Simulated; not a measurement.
What PBE and PBE0 cost for C3H9NbS4

C3H9NbS4 has 17 atoms, and is taken here with a charge of −1 and with spin multiplicity 2. A run at the PBE0-D4/def2-SVP level (190 basis functions) needed 19 s, on 4 threads of an Arm Neoverse V2. Every run below took under a minute.

Neighbour distances: Nb–S 2.16 to 2.35 Å, C–S 1.84 Å, C–H 1.10 Å. Single points, computed with an electronic-structure code. Settings: def2-SVP (190 functions); unrestricted; no search from other starts; core potential. Hardware for each run: 4 threads of an Arm Neoverse V2.

Method        Energy (hartree)  Wall time  Notes
PBE-D4        −1768.30471       16 s       started from an earlier run
CAM-B3LYP-D4  −1769.02878       20 s       started from an earlier run
PBE0-D4       −1768.41876       19 s

No ratio to PBE-D4 is drawn for CAM-B3LYP-D4 or PBE0-D4, because of different settings or a start from an earlier run. The highest filled level lies above zero in at least one run, where the extra charge is then held only by the finite basis.

The PBE0-D4 run was launched with:
    dft run in.yaml --threads 4 --pin off --events-out ev --progress --plain --max-ram 4787MiB

Each time is the wall time of a single run on a host shared with other jobs, which makes it rough. The program was a development build of December 2026, and later builds may differ in speed. Results belong to these settings; their convergence is not shown here.
